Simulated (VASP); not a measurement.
# How long does r²SCAN take for CaPb3S4?

The system is a crystal of composition CaPb3S4. A run at the r²SCAN level (8 atoms, 4×4×4 k mesh) finished in 6.6 min in VASP, with 1 MPI rank on a virtual AMD Turin.

Cell: 8 atoms, space group Pm-3m, edges of 5.923 Å, angles of 90°, 25.97 Å³ per atom. Single points, computed with VASP 6.6.1. Settings: plane waves to 520 eV with PAW (Ca_sv, Pb_d, S); a 4×4×4 k mesh; no spin polarisation.
- PBE: 67 s with 1 MPI rank on an Intel Xeon 6975P-C (Granite Rapids); gap 0.43 eV, pressure 0.8 GPa
- r²SCAN: 6.6 min with 1 MPI rank on a virtual AMD Turin; gap 0.69 eV, pressure 0.0 GPa

No ratio is drawn from the two times, since the runs differ in hardware. From PBE to r²SCAN the gap goes from 0.43 to 0.69 eV. The time of r²SCAN includes a first step with PBE, which took 88 s. A busy host probably lengthened the runs of PBE and r²SCAN.

Each step of the r²SCAN run was launched with `mpirun -np 1 vasp_std > vasp.out`.

Each time is the wall time of a single run on a shared host, where other jobs can slow it. Gaps are read on the k mesh, which can miss the band edges. Results belong to these settings; their convergence is not shown here.
